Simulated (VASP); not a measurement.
How long does r²SCAN take for Os2InGe2?

The system is a crystal of composition Os2InGe2. A run at the r²SCAN level (10 atoms, 3×3×5 k mesh) needed 7.5 min in VASP, with 1 MPI rank on an AMD EPYC (Zen 5). Every run below took under ten minutes.

Cell: 10 atoms, space group P4/mbm, edges of 6.705, 6.705 and 3.938 Å, angles of 90°, 17.71 Å³ per atom. Single points with forces and stress, computed with VASP 6.6.1. Settings: a 3×3×5 k mesh; no spin polarisation. Each one ran with 1 MPI rank on an AMD EPYC (Zen 5).

Method  Basis                         Gap (eV)  Pressure (GPa)  Largest force (eV/Å)  Wall time
revPBE  PAW (Ge_d, In_d, Os), 600 eV  none      −4.4            1.450                 2.0 min
r²SCAN  PAW (Ge_d, In_d, Os), 660 eV  none      −11.0           1.350                 7.5 min

No cost ratio is given, since the runs differ in settings. The forces show that the atoms are well away from equilibrium. The time of r²SCAN includes a first step with PBE, which took 2.0 min.

Each step of the r²SCAN run was launched with:
    mpirun -np 1 vasp_std > vasp.out

Each time is the wall time of a single run on a host shared with other jobs, which makes it rough. The results hold for the settings shown, and need not be converged.
